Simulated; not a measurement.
How long does CCSD(T) take for C5H6N2S?

C5H6N2S (SMILES C=Cc1ccn(S)n1) has 14 atoms, and is taken here as neutral and with spin multiplicity 1. A run at the CCSD(T)/def2-SVP level (146 basis functions) took 62 s, on 2 threads of an Arm Neoverse V2. Every run below took under five minutes.

Neighbour distances include: N–S 1.72 Å, N–N 1.34 Å, C–N 1.34 to 1.37 Å, C–C 1.34 to 1.46 Å. Single points, computed with an electronic-structure code. Each one ran with 2 threads of an Arm Neoverse V2.

Method   Basis                       Energy (hartree)  Correlation energy (hartree)  Wall time  Notes
MP2      def2-TZVPP (343 functions)  −700.68350        −1.37161                      19 s       12 frozen orbitals
CCSD(T)  def2-SVP (146 functions)    −700.04736        −1.21298                      62 s       12 frozen orbitals

No ratio is drawn from the two times, since the runs differ in settings.

Another geometry was used too. Neighbour distances include: N–S 1.71 Å, N–N 1.33 Å, C–N 1.33 to 1.35 Å, C–C 1.33 to 1.45 Å. Single point, computed with an electronic-structure code. Settings: def2-SVP (146 functions); no search from other starts. r²SCAN-D4 took 3.9 s on 2 threads of an Arm Neoverse V2. Result: energy −701.22168 hartree, HOMO–LUMO gap 3.97 eV.

The CCSD(T)/def2-SVP run was launched with:
    dft run input.yaml --threads 2 --pin off --max-ram 5220MiB --events-out events.jsonl --progress --plain --runs-dir runs

Times are wall-clock times, each measured once on a shared host, where other jobs can slow it. The program was a development build of December 2026, and later builds may differ in speed. Unless noted, its times include a search for a lower state from other starts. The results hold for the settings shown, and need not be converged.
